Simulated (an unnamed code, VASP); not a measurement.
What PBE and r²SCAN cost for HTe2

The system is a crystal of composition HTe2. A run at the r²SCAN level (12 atoms, 4×8×2 k mesh) took 12 min in VASP, with 1 MPI rank on an Intel Xeon (Emerald Rapids).

Cell: 12 atoms, space group Pmn2_1, edges of 6.028, 3.355 and 13.501 Å, angles of 90°, 22.75 Å³ per atom. Single point with forces, stress, bands on a path, DOS, populations and fields on a grid, run with the unnamed code. Settings: plane waves to 420 eV with PAW; a 4×8×2 k mesh; no spin polarisation; started from an earlier run; PBE. Result: no gap, pressure −5.0 GPa, largest force 0.799 eV/Å.

The forces show that the atoms are well away from equilibrium.

Another cell: 12 atoms, space group Pmn2_1, edges of 6.076, 3.381 and 13.609 Å, angles of 90°, 23.30 Å³ per atom. Single point with forces, stress and fields on a grid, computed with VASP 6.6.1. Settings: plane waves to 550 eV with PAW (H, Te); a 4×8×2 k mesh; no spin polarisation. r²SCAN took 12 min with 1 MPI rank on an Intel Xeon (Emerald Rapids). Result: no gap, pressure −5.9 GPa, largest force 0.967 eV/Å.

The forces show that the atoms are well away from equilibrium. The time of r²SCAN includes a first step with PBE, which took 3.8 min.

Each step of the r²SCAN run was launched with:
    mpirun -np 1 vasp_std > vasp.out

Times are wall-clock times, each measured once on a host shared with other jobs, which makes it rough. The unnamed code was a development build of December 2026. The results hold for the settings shown, and need not be converged.
